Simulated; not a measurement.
# Timings for Ga4Te5: PBE, PBE0 and more

Ga4Te5 has 9 atoms, and is taken here with a charge of −1 and with spin multiplicity 2. A run at the PBE0-D4/def2-SVP level (258 basis functions) needed 15 s, on 4 threads of an AMD EPYC 9R45 (Zen 5). Every run below took under a minute.

Neighbour distances: Ga–Te 2.51 to 2.79 Å. Single points, computed with an electronic-structure code. Settings: def2-SVP (258 functions); unrestricted; no search from other starts; core potential. Each one ran with 4 threads of an AMD EPYC 9R45 (Zen 5).

| Method | Energy (hartree) | Wall time | Notes |
| --- | --- | --- | --- |
| PBE-D4 | −9037.85175 | 5.5 s | started from an earlier run |
| r²SCAN-D4 | −9039.51651 | 11 s | started from an earlier run |
| PBE0-D4 | −9038.08625 | 15 s |  |

No ratio to PBE-D4 is drawn for r²SCAN-D4 or PBE0-D4, because of different settings or a start from an earlier run.

The PBE0-D4 run was launched with `dft run in.yaml --threads 4 --pin off --events-out ev --progress --plain --max-ram 6963MiB`.

Times are wall-clock times, each measured once on a shared host, where other jobs can slow it. The program was a development build of December 2026, and later builds may differ in speed. The results hold for the settings shown, and need not be converged.
